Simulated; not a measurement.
# Timings for B2GeH: PBE, CCSDT(Q) and more

B2GeH has 4 atoms, and is taken here as neutral and with spin multiplicity 2. A run at the CCSDT(Q)/cc-pVTZ level (117 basis functions) finished in 47 s, on one NVIDIA H100 GPU and 2 threads of an AMD EPYC 7R13 (Zen 3). Every run below took under five minutes.

Neighbour distances: B–Ge 1.87 to 2.13 Å, B–B 1.56 Å, B–H 1.18 Å. Single points, computed with an electronic-structure code.

| Method | Basis | Energy (hartree) | Correlation energy (hartree) | Wall time | Hardware | Notes |
| --- | --- | --- | --- | --- | --- | --- |
| PBE | cc-pVTZ (117 functions) | −2126.82239 | – | 7.0 s | 1 × NVIDIA H100 + 2 threads, AMD EPYC 7R13 (Zen 3) | unrestricted |
| r²SCAN | cc-pVTZ (117 functions) | −2127.17115 | – | 6.0 s | 1 × NVIDIA H100 + 2 threads, AMD EPYC 7R13 (Zen 3) | unrestricted |
| HF | cc-pVTZ (117 functions) | −2125.21768 | – | 16 s | 1 thread, AMD EPYC 7R13 (Zen 3) | unrestricted |
| B3LYP | cc-pVTZ (117 functions) | −2127.26611 | – | 4.4 s | 1 × NVIDIA H100 + 2 threads, AMD EPYC 7R13 (Zen 3) | unrestricted |
| PBE0 | cc-pVTZ (117 functions) | −2126.87706 | – | 3.0 s | 1 × NVIDIA H100 + 2 threads, AMD EPYC 7R13 (Zen 3) | unrestricted |
| ωB97M-V | cc-pVTZ (117 functions) | −2127.06915 | – | 7.0 s | 1 × NVIDIA H100 + 2 threads, AMD EPYC 7R13 (Zen 3) | unrestricted |
| B2PLYP | cc-pVTZ (117 functions) | −2126.74966 | – | 7.0 s | 1 × NVIDIA H100 + 2 threads, AMD EPYC 7R13 (Zen 3) | 16 frozen orbitals; unrestricted |
| MP2 | STO-3G (29 functions) | −2101.03021 | −0.17670 | 4.3 s | 1 thread, Intel Xeon at 2.5 GHz | no frozen orbitals; restricted open-shell |
| RPA@PBE | cc-pVTZ (117 functions) | −2125.68604 | −0.50952 | 9.5 s | 1 × NVIDIA H100 + 2 threads, AMD EPYC 7R13 (Zen 3) | 16 frozen orbitals; unrestricted |
| MRCISD+Q(9,9) | cc-pVDZ (60 functions) | −2125.41630 | – | 67 s | 1 thread, Intel Xeon at 2.5 GHz | frozen core; restricted open-shell |
| CCSD(T) | cc-pVTZ (117 functions) | −2125.53941 | −0.32171 | 21 s | 1 × NVIDIA H100 + 2 threads, AMD EPYC 7R13 (Zen 3) | 16 frozen orbitals; unrestricted |
| CCSDT(Q) | cc-pVTZ (117 functions) | −2125.54430 | −0.32660 | 47 s | 1 × NVIDIA H100 + 2 threads, AMD EPYC 7R13 (Zen 3) | 16 frozen orbitals; unrestricted |

No ratio to PBE/cc-pVTZ is drawn for the higher levels, because of different hardware or settings or searches for a lower state. ⟨S²⟩ of the unrestricted determinant reaches 1.20, against 0.75 for a pure spin state. CCSDT(Q)/cc-pVTZ lies 4.89 millihartree below CCSD(T)/cc-pVTZ. The T1 diagnostic reaches 0.086, so coupled cluster is less dependable here than usual. A busy host probably lengthened the run of MP2/STO-3G.

The CCSDT(Q)/cc-pVTZ run was launched with `dft run in.yaml --threads 2 --pin off --events-out ev --progress --plain --max-ram 24576MiB --backend cuda --devices 0, --max-vram 18GiB`.

Times are wall-clock times, each measured once on a host shared with other jobs, which makes it rough. Other jobs may have used the GPU too. The times of the program are those of a development build of December 2026. Unless noted, its times include a search for a lower state from other starts. The results hold for the settings shown, and need not be converged.
